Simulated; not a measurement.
# GaBi: results and run times by method

The system is a crystal of composition GaBi. A run at the r²SCAN level (2 atoms, 16×16×12 k mesh) finished in 81 s, on 1 thread of an Arm Neoverse V2. Every run below took under five minutes.

Cell: 2 atoms, space group P4/mmm, edges of 3.415, 3.415 and 4.594 Å, angles of 90°, 26.79 Å³ per atom. Single points with forces, stress, bands on a path, DOS, Bader charges, populations and fields on a grid, run with an electronic-structure code. Settings: a 16×16×12 k mesh; no spin polarisation. Each run used 1 thread of an Arm Neoverse V2.

| Method | Basis | Gap (eV) | Pressure (GPa) | Wall time |
| --- | --- | --- | --- | --- |
| PBE | PAW, 420 eV | none | 0.0 | 45 s |
| PBEsol | PAW, 420 eV | none | −2.7 | 37 s |
| r²SCAN | PAW, 500 eV | none | −1.0 | 81 s |

No ratio to PBE is drawn for r²SCAN, since the runs differ in settings.

The r²SCAN run was launched with `dft run input.yaml --threads 1 --pin off --max-ram 2560MiB --backend cpu --events-out ev --progress --plain --runs-dir out`.

Each time is the wall time of a single run on a shared host, where other jobs can slow it. The program was a development build of December 2026, and later builds may differ in speed. Results belong to these settings; their convergence is not shown here.
